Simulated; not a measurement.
# GaGeO2F: results and run times by method

GaGeO2F has 5 atoms, and is taken here as neutral and with spin multiplicity 3, which need not be its ground state. A run at the r²SCAN-D4/def2-SVP level (106 basis functions) needed 16 s, on 1 thread of an AMD EPYC (Zen 3). Every run below took under five minutes.

Neighbour distances: Ga–F 1.84 Å, Ge–O 1.62 to 1.76 Å, Ga–O 1.84 Å. Single points, run with an electronic-structure code. Settings: unrestricted. Each run used 1 thread of an AMD EPYC (Zen 3).

| Method | Basis | Energy (hartree) | Wall time | Notes |
| --- | --- | --- | --- | --- |
| r²SCAN-D4 | def2-SVP (106 functions) | −4251.32606 | 16 s | no search from other starts |
| HF | STO-3G (51 functions) | −4198.41220 | 60 s |  |

No ratio is drawn from the two times, since the runs differ in settings. ⟨S²⟩ of the unrestricted determinant reaches 2.15, against 2.00 for a pure spin state.

The r²SCAN-D4/def2-SVP run was launched with `dft run input.yaml --threads 1 --pin off --max-ram 2610MiB --events-out events.jsonl --progress --plain --runs-dir runs`.

Times are wall-clock times, each measured once on a host shared with other jobs, which makes it rough. The program was a development build of December 2026, and later builds may differ in speed. Unless noted, its times include a search for a lower state from other starts. Results belong to these settings; their convergence is not shown here.
